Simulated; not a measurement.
# How long does HSE06 take for BC127?

The system is a supercell of composition BC127 with a charge of −1 per cell. A run at the HSE06 level (128 atoms, 1×1×1 shifted k mesh) took 67 s, on one NVIDIA H100 GPU and 2 threads of an AMD EPYC 7R13 (Zen 3).

Cell: 128 atoms, edges of 10.052 Å, angles of 60°, 5.61 Å³ per atom. Single points with forces, populations and analysis of states, run with an electronic-structure code. Settings: a 1×1×1 shifted k mesh; no spin polarisation; symmetry off. Each one ran with one NVIDIA H100 GPU and 2 threads of an AMD EPYC 7R13 (Zen 3).

| Method | Basis | Gap (eV) | Largest force (eV/Å) | Wall time |
| --- | --- | --- | --- | --- |
| r²SCAN | PAW, 500 eV | 4.91 | 0.127 | 15 s |
| HSE06 | PAW, 420 eV | 5.93 | 0.027 | 67 s |

No cost ratio is given, since the runs differ in settings.

The HSE06 run was launched with `dft run in.yaml --threads 2 --pin off --max-ram 30400MiB --runs-dir r --events-out ev --progress --plain --backend cuda --devices 0, --max-vram 18GiB`.

Times are wall-clock times, each measured once on a shared host, where other jobs can slow it. Other jobs may have used the GPU too. The times of the program are those of a development build of December 2026. Gaps lie between the cell's highest filled and lowest empty level on the k mesh. The 1×1×1 mesh is coarse, and a denser one would cost more. The results hold for the settings shown, and need not be converged.
